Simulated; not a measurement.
What PBE and B3LYP cost for SnNH6Cl

SnNH6Cl has 9 atoms, and is taken here as neutral and with spin multiplicity 1. A geometry optimisation at the B3LYP-D4/def2-SVP level (88 basis functions) finished in 17 s, on 2 threads of an Arm Neoverse V2. Every run below took under a minute.

Neighbour distances at the start: Sn–Cl 2.41 Å, Sn–H 1.71 to 1.72 Å, N–H 1.02 to 1.04 Å. No bond of normal length joins SnH3Cl and NH3, which come within 2.57 Å. Geometry optimisation, computed with an electronic-structure code. Settings: def2-SVP (88 functions); core potential. B3LYP-D4 took 17 s on 2 threads of an Arm Neoverse V2. Result: energy −732.78509 hartree, dipole 3.44 D.

Neighbour distances at the start: Sn–Cl 2.41 Å, Sn–H 1.72 to 1.73 Å, N–H 1.03 to 1.04 Å. No bond of normal length joins SnH3Cl and NH3, which come within 2.58 Å. Geometry optimisation, run with an electronic-structure code. Settings: def2-SVP (88 functions); core potential. PBE took 11 s on 2 threads of an Arm Neoverse V2. Result: energy −732.40773 hartree, dipole 3.68 D.

The B3LYP-D4 run was launched with:
    dft run input.yaml --threads 2 --pin off --max-ram 3072MiB --backend cpu --events-out ev --progress --plain --runs-dir out

Each time is the wall time of a single run on a host shared with other jobs, which makes it rough. The program was a development build of December 2026, and later builds may differ in speed. Unless noted, its times include a search for a lower state from other starts. The results hold for the settings shown, and need not be converged.
